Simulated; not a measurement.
# CH6AlGaSi: results and run times by method

CH6AlGaSi has 10 atoms, and is taken here as neutral and with spin multiplicity 1. A run at the CCSD(T)/def2-SVP level (112 basis functions) finished in 11 s, on 2 threads of an Arm Neoverse V1. Every run below took under a minute.

Neighbour distances include: Ga–Si 2.75 Å, Ga–Al 2.90 Å, Al–Si 2.51 Å, Si–C 1.91 Å. Single points, run with an electronic-structure code. Hardware for each run: 2 threads of an Arm Neoverse V1.
- MP2 (def2-TZVPP, 247 functions; 20 frozen orbitals): 11 s; energy −2496.05247 hartree, correlation energy −0.59856 hartree
- CCSD(T) (def2-SVP, 112 functions; 20 frozen orbitals): 11 s; energy −2495.55098 hartree, correlation energy −0.57930 hartree

No ratio is drawn from the two times, since the runs differ in settings.

Another geometry was used too. Neighbour distances include: Ga–Si 2.71 Å, Ga–Al 3.02 Å, Al–Si 2.55 Å, Si–C 1.99 Å. Single point, run with an electronic-structure code. Settings: def2-SVP (112 functions); no search from other starts. r²SCAN-D4 took 2.9 s on 2 threads of an Arm Neoverse V1. Result: energy −2497.90554 hartree.

The CCSD(T)/def2-SVP run was launched with `dft run input.yaml --threads 2 --pin off --max-ram 4350MiB --events-out events.jsonl --progress --plain --runs-dir runs`.

Times are wall-clock times, each measured once on a shared host, where other jobs can slow it. The program was a development build of December 2026, and later builds may differ in speed. Unless noted, its times include a search for a lower state from other starts. The results hold for the settings shown, and need not be converged.
